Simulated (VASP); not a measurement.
# The cost of calculations on Sr2MoO6

The system is a crystal of composition Sr2MoO6. A relaxation of cell and atoms at the r²SCAN level (9 atoms, 6×6×6 k mesh) took 57 min in VASP, with 1 MPI rank on an AMD EPYC (Zen 5).

Starting cell: 9 atoms, space group Fm-3m, edges of 5.659 Å, angles of 60°, 14.24 Å³ per atom. Relaxations of cell and atoms, run with VASP 6.6.1. Settings: a 6×6×6 k mesh; no spin polarisation.
- PBEsol (plane waves to 600 eV with PAW (Mo_sv, O, Sr_sv)): 11 min with 1 MPI rank on an Intel Xeon; relaxed volume 13.23 Å³/atom, no gap
- r²SCAN (plane waves to 660 eV with PAW (Mo_sv, O, Sr_sv)): 57 min with 1 MPI rank on an AMD EPYC (Zen 5); relaxed volume 13.64 Å³/atom, no gap

No cost ratio is given, since the runs differ in hardware and settings. The time of r²SCAN includes a first relaxation with PBE, which took 7.8 min.

Each step of the r²SCAN run was launched with `mpirun -np 1 vasp_std > vasp.out`.

Times are wall-clock times, each measured once on a host shared with other jobs, which makes it rough. Results belong to these settings; their convergence is not shown here.
